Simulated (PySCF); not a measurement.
What PBE and HSE06 cost for CH3NNa

CH3NNa has 6 atoms, and is taken here with a charge of +1 and with spin multiplicity 1. A run at the HSE06/def2-TZVP level (112 basis functions) took 4.3 s in PySCF, on 1 thread of an Arm Neoverse V1.

Neighbour distances: Na–N 2.30 Å, C–N 1.27 Å, N–H 1.03 Å, C–H 1.10 Å. Single points, run with PySCF 2.14.0 (with in-house routines). Settings: def2-TZVP (112 functions); density fitting. Hardware for each run: 1 thread of an Arm Neoverse V1.

Method            Energy (hartree)  HOMO–LUMO gap (eV)  Wall time
BP86-D3(BJ)       −256.80474        5.33                3.6 s
PBE-D3(BJ)        −256.55991        5.30                3.7 s
M06-L             −256.78282        5.86                6.7 s
HF                −255.78672        13.41               0.50 s
CAM-B3LYP-D3(BJ)  −256.73973        9.97                2.4 s
HSE06             −256.60047        7.20                4.3 s
PBE0-D3(BJ)       −256.58148        8.00                1.8 s

At the same numerical settings on the same kind of machine, HSE06 took about 1.2 times as long as PBE-D3(BJ). No ratio to PBE-D3(BJ) is drawn for M06-L, CAM-B3LYP-D3(BJ) or PBE0-D3(BJ), because of different settings or a very short run.

Times are wall-clock times, each measured once on a shared host, where other jobs can slow it. The results hold for the settings shown, and need not be converged.
